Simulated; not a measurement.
# The cost of calculations on C8H4N2

C8H4N2 (SMILES C#Cc1cc(C#C)ncn1) has 14 atoms, and is taken here as neutral and with spin multiplicity 1. A run at the CCSD(T)/def2-SVP level (160 basis functions) needed 2.9 min, on 2 threads of an Intel Xeon at 2.5 GHz (Skylake/Cascade Lake). Every run below took under five minutes.

Neighbour distances: C–N 1.33 to 1.34 Å, C–C 1.21 to 1.44 Å, C–H 1.07 to 1.10 Å. Single points, computed with an electronic-structure code. Hardware for each run: 2 threads of an Intel Xeon at 2.5 GHz (Skylake/Cascade Lake).

| Method | Basis | Energy (hartree) | Correlation energy (hartree) | Wall time | Notes |
| --- | --- | --- | --- | --- | --- |
| MP2 | def2-TZVPP (366 functions) | −415.77468 | −1.59515 | 60 s | 10 frozen orbitals |
| CCSD(T) | def2-SVP (160 functions) | −415.13105 | −1.41587 | 2.9 min | 10 frozen orbitals |

No cost ratio is given, since the runs differ in settings.

Another geometry was used too. Neighbour distances: C–N 1.32 to 1.34 Å, C–C 1.20 to 1.42 Å, C–H 1.05 to 1.08 Å. Single point, computed with an electronic-structure code. Settings: def2-SVP (160 functions); no search from other starts. r²SCAN-D4 took 6.3 s on 2 threads of an Intel Xeon at 2.5 GHz (Skylake/Cascade Lake). Result: energy −416.05861 hartree, HOMO–LUMO gap 3.46 eV.

The CCSD(T)/def2-SVP run was launched with `dft run input.yaml --threads 2 --pin off --max-ram 5220MiB --events-out events.jsonl --progress --plain --runs-dir runs`.

Each time is the wall time of a single run on a shared host, where other jobs can slow it. The program was a development build of December 2026, and later builds may differ in speed. Unless noted, its times include a search for a lower state from other starts. Results belong to these settings; their convergence is not shown here.
